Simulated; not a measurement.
# Si2SbHBrF at 2 levels of theory: results, times and hardware

Si2SbHBrF (SMILES F[Si+](Br)[SiH-]#[Sb]) has 6 atoms, and is taken here as neutral and with spin multiplicity 1. A run at the r²SCAN-D4/def2-SVP level (113 basis functions) finished in 1.6 s, on 2 threads of an Intel Xeon 6975P-C (Granite Rapids).

Neighbour distances include: Si–Sb 2.40 Å, Si–Br 2.30 Å, Si–Si 2.30 Å, Si–F 1.64 Å. Single points, computed with an electronic-structure code. Hardware for each run: 2 threads of an Intel Xeon 6975P-C (Granite Rapids).

| Method | Basis | Energy (hartree) | HOMO–LUMO gap (eV) | Wall time | Notes |
| --- | --- | --- | --- | --- | --- |
| r²SCAN-D4 | def2-SVP (113 functions) | −3493.28039 | 0.64 | 1.6 s | no search from other starts; core potential |
| HF | STO-3G (69 functions) | −9465.78843 | – | 1.8 s |  |

No cost ratio is given, since the runs differ in settings.

The r²SCAN-D4/def2-SVP run was launched with `dft run input.yaml --threads 2 --pin off --max-ram 4350MiB --events-out events.jsonl --progress --plain --runs-dir runs`.

Times are wall-clock times, each measured once on a host shared with other jobs, which makes it rough. The times of the program are those of a development build of December 2026. Unless noted, its times include a search for a lower state from other starts. The results hold for the settings shown, and need not be converged.
